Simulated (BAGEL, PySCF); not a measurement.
# Si2H5O: results and run times by method

Si2H5O (SMILES O[SiH2][SiH2]) has 8 atoms, and is taken here as neutral and with spin multiplicity 4, which need not be its ground state. A run at the CAM-B3LYP/ccECP-cc-pVTZ level (157 basis functions) needed 3.5 min in PySCF, on 1 thread of an Arm Neoverse V2. Every run below took under five minutes.

Neighbour distances: Si–Si 2.34 Å, Si–O 1.65 Å, Si–H 1.48 to 1.49 Å, O–H 0.96 Å. Single point, run with PySCF 2.14.0. Settings: ccECP-cc-pVTZ (157 functions); unrestricted; core potential. CAM-B3LYP took 3.5 min on 1 thread of an Arm Neoverse V2. Result: energy −26.56873 hartree, dipole 1.29 D.

The geometry is the same as above. Single point, run with BAGEL 1.2.2. Settings: def2-SVPD (111 functions); unrestricted; density fitting with qzvpp-jkfit. HF took 3.9 s on 1 thread of an Arm Neoverse V2. Result: energy −655.18549 hartree, dipole 1.49 D.

The CAM-B3LYP/ccECP-cc-pVTZ run was launched with `OMP_NUM_THREADS=1 python input.py`.

Times are wall-clock times, each measured once on a host shared with other jobs, which makes it rough. Results belong to these settings; their convergence is not shown here.
